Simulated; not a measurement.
# SbO2F: results and run times by method

The system is a crystal of composition SbO2F. A run at the HSE06 level (8 atoms, 4×4×4 k mesh) took 2.9 min, on 4 threads of an Arm Neoverse N1.

Cell: 8 atoms, space group C2/c, edges of 5.173, 5.173 and 5.252 Å, angles of 116.9°, 116.9° and 56.5°, 12.58 Å³ per atom. Single points with forces, stress and bands on a path, computed with an electronic-structure code. Settings: no spin polarisation. Each run used 4 threads of an Arm Neoverse N1.
- PBE (plane waves to 420 eV with PAW; 6×6×6 mesh; also fields on a grid): 13 s; gap 1.77 eV, pressure 8.2 GPa, largest force 0.381 eV/Å
- r²SCAN (plane waves to 500 eV with PAW; 6×6×6 mesh; also fields on a grid): 22 s; gap 2.25 eV, pressure 0.0 GPa, largest force 0.001 eV/Å
- HSE06 (plane waves to 420 eV with PAW; 4×4×4 mesh): 2.9 min; gap 3.26 eV, pressure −1.3 GPa, largest force 0.189 eV/Å
- PBE0 (plane waves to 420 eV with PAW; 4×4×4 mesh; also fields on a grid): 2.9 min; gap 4.00 eV, pressure −1.4 GPa, largest force 0.191 eV/Å

No ratio to PBE is drawn for r²SCAN, HSE06 or PBE0, since the runs differ in settings.

Starting cell: 8 atoms, space group C2/c, edges of 5.164, 5.164 and 5.256 Å, angles of 116.9°, 116.9° and 56.6°, 12.54 Å³ per atom. Relaxations of cell and atoms, run with an electronic-structure code. Settings: no spin polarisation.
- PBE (plane waves to 420 eV with PAW; 6×6×6 mesh; also fields on a grid): 89 s on 4 threads of an Arm Neoverse N1; relaxed volume 13.43 Å³/atom, gap 1.47 eV
- r²SCAN (plane waves to 500 eV with PAW; 8×8×6 mesh): 2.1 min on 1 thread of a virtual AMD Turin (Zen 5); relaxed volume 12.58 Å³/atom, gap 2.25 eV

No ratio is drawn from the two times, since the runs differ in hardware and settings.

The HSE06 run was launched with `dft run input.yaml --threads 4 --pin off --max-ram 5529MiB --backend cpu --events-out ev --progress --plain --runs-dir out`.

Times are wall-clock times, each measured once on a shared host, where other jobs can slow it. The times of the program are those of a development build of December 2026. Gaps are read on the k mesh, which can miss the band edges. The results hold for the settings shown, and need not be converged.
